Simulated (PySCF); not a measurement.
# Si2H5SF at 4 levels of theory: results, times and hardware

Si2H5SF (SMILES F[SiH2]S[SiH3]) has 9 atoms, and is taken here as neutral and with spin multiplicity 1. A run at the PBE0/def2-SVP level (93 basis functions) finished in 59 s in PySCF, on 1 thread of an Intel Xeon at 2.5 GHz (Skylake/Cascade Lake). Every run below took under five minutes.

Neighbour distances: Si–S 2.12 to 2.14 Å, Si–F 1.59 Å, Si–H 1.48 Å. Single points with forces, computed with PySCF 2.14.0. Each one ran with 1 thread of an Intel Xeon at 2.5 GHz (Skylake/Cascade Lake).

| Method | Basis | Energy (hartree) | HOMO–LUMO gap (eV) | Dipole (D) | Wall time | Notes |
| --- | --- | --- | --- | --- | --- | --- |
| SVWN5 | aug-cc-pVDZ (149 functions) | −1075.76764 | 4.82 | 2.08 | 1.8 min |  |
| HF | def2-SVP (93 functions) | −1077.45960 | 13.63 | 2.55 | 20 s |  |
| B3LYP | 6-31G* (82 functions) | −1080.12264 | 6.89 | 2.32 | 57 s | Cartesian functions |
| PBE0 | def2-SVP (93 functions) | −1079.24877 | 7.33 | 2.18 | 59 s |  |

With matching settings and hardware, PBE0/def2-SVP took about 3.0 times as long as HF/def2-SVP. No ratio to HF/def2-SVP is drawn for B3LYP/6-31G*, since the runs differ in settings.

The PBE0/def2-SVP run was launched with `OMP_NUM_THREADS=1 python run.py`.

Times are wall-clock times, each measured once on a shared host, where other jobs can slow it. The results hold for the settings shown, and need not be converged.
